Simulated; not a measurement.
# How long does CCSD(T) take for C5H3ClO?

C5H3ClO (SMILES C=Cc1c(Cl)c1=O) has 10 atoms, and is taken here as neutral and with spin multiplicity 1. A run at the CCSD(T)/def2-SVP level (117 basis functions) finished in 20 s, on 2 threads of an Arm Neoverse V1.

Neighbour distances: C–Cl 1.71 Å, C–O 1.20 Å, C–C 1.34 to 1.46 Å, C–H 1.09 to 1.10 Å. Single points, run with an electronic-structure code. Each run used 2 threads of an Arm Neoverse V1.

| Method | Basis | Energy (hartree) | Correlation energy (hartree) | Wall time | Notes |
| --- | --- | --- | --- | --- | --- |
| MP2 | def2-TZVPP (270 functions) | −726.63466 | −1.18057 | 9.3 s | 11 frozen orbitals |
| CCSD(T) | def2-SVP (117 functions) | −726.01528 | −1.02664 | 20 s | 11 frozen orbitals |

No cost ratio is given, since the runs differ in settings.

Another geometry was used too. Neighbour distances: C–Cl 1.68 Å, C–O 1.19 Å, C–C 1.33 to 1.44 Å, C–H 1.08 Å. Single point, computed with an electronic-structure code. Settings: def2-SVP (117 functions); no search from other starts. r²SCAN-D4 took 2.4 s on 2 threads of an Arm Neoverse V1. Result: energy −727.13372 hartree.

The CCSD(T)/def2-SVP run was launched with `dft run input.yaml --threads 2 --pin off --max-ram 4350MiB --events-out events.jsonl --progress --plain --runs-dir runs`.

Times are wall-clock times, each measured once on a shared host, where other jobs can slow it. The times of the program are those of a development build of December 2026. Unless noted, its times include a search for a lower state from other starts. Results belong to these settings; their convergence is not shown here.
